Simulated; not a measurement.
Timings for Si3O2: PBE, CCSD(T) and more

Si3O2 has 5 atoms, and is taken here as neutral and with spin multiplicity 1. A run at the CCSD(T)/def2-TZVPP level (188 basis functions) finished in 26 s, on 4 threads of an Arm Neoverse V2, building on an earlier run. Every run below took under a minute.

Neighbour distances: Si–Si 2.59 Å, Si–O 1.55 to 1.70 Å. Single points, run with an electronic-structure code. Settings: no search from other starts; started from an earlier run. Each one ran with 4 threads of an Arm Neoverse V2.

Method      Basis                       Energy (hartree)  Correlation energy (hartree)  HOMO–LUMO gap (eV)  Dipole (D)  Wall time  Notes
LDA         def2-TZVP (173 functions)   −1014.50980       –                             0.43                –           0.60 s
PBE-D4      def2-TZVP (173 functions)   −1018.43259       –                             0.50                3.63        1.3 s      also forces
r²SCAN-D4   def2-TZVP (173 functions)   −1018.84899       –                             0.70                –           2.4 s
PBE0-D4     def2-TZVP (173 functions)   −1018.48386       –                             2.18                –           1.9 s
r²SCAN0-D4  def2-TZVP (173 functions)   −1018.80140       –                             2.27                –           2.7 s
r²SCANh-D4  def2-TZVP (173 functions)   −1018.82931       –                             1.33                –           2.9 s
MP2         def2-TZVP (173 functions)   −1017.34618       −0.75978                      –                   –           1.4 s      17 frozen orbitals
CCSD(T)     def2-TZVPP (188 functions)  −1017.41356       −0.82678                      –                   –           26 s       17 frozen orbitals

No ratio to PBE-D4/def2-TZVP is drawn for the higher levels, since the runs differ in settings.

The CCSD(T)/def2-TZVPP run was launched with:
    dft run in.yaml --threads 4 --pin off --events-out ev --progress --plain --max-ram 4787MiB

Each time is the wall time of a single run on a host shared with other jobs, which makes it rough. The program was a development build of December 2026, and later builds may differ in speed. Results belong to these settings; their convergence is not shown here.
